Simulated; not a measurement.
How long does CCSD(T) take for C5H11B9O3Re?

C5H11B9O3Re has 29 atoms, and is taken here with a charge of −1 and with spin multiplicity 1. A run at the CCSD(T)/def2-SVP level (325 basis functions) finished in 35 s, on one NVIDIA H100 GPU and 2 threads of an AMD EPYC 7R13 (Zen 3), building on an earlier run.

Neighbour distances include: Re–C 1.92 to 2.38 Å, Re–B 2.35 Å, C–O 1.17 Å, B–C 1.70 to 1.72 Å. Single points, computed with an electronic-structure code. Settings: no search from other starts; core potential; started from an earlier run. Each one ran with one NVIDIA H100 GPU and 2 threads of an AMD EPYC 7R13 (Zen 3).

Method     Basis                      Energy (hartree)  Correlation energy (hartree)  HOMO–LUMO gap (eV)  Wall time  Notes
PBE-D4     def2-SVP (325 functions)   −723.99211        –                             3.68                3.1 s
r²SCAN-D4  def2-TZVP (633 functions)  −725.14876        –                             3.97                4.9 s      density fitting
HF         def2-TZVP (633 functions)  −720.45817        –                             10.48               2.7 s      density fitting
PBE0-D4    def2-SVP (325 functions)   −723.98692        –                             5.49                2.9 s
MP2        def2-TZVP (633 functions)  −723.54243        −3.08396                      –                   7.0 s      17 frozen orbitals
CCSD(T)    def2-SVP (325 functions)   −722.41317        −2.69032                      –                   35 s       17 frozen orbitals

No ratio to PBE-D4/def2-SVP is drawn for the higher levels, because of different settings or a start from an earlier run.

The CCSD(T)/def2-SVP run was launched with:
    dft run in.yaml --threads 2 --pin off --events-out ev --progress --plain --max-ram 22528MiB --backend cuda --devices 0, --max-vram 18GiB

Times are wall-clock times, each measured once on a shared host, where other jobs can slow it. Other jobs may have used the GPU too. The times of the program are those of a development build of December 2026. Results belong to these settings; their convergence is not shown here.
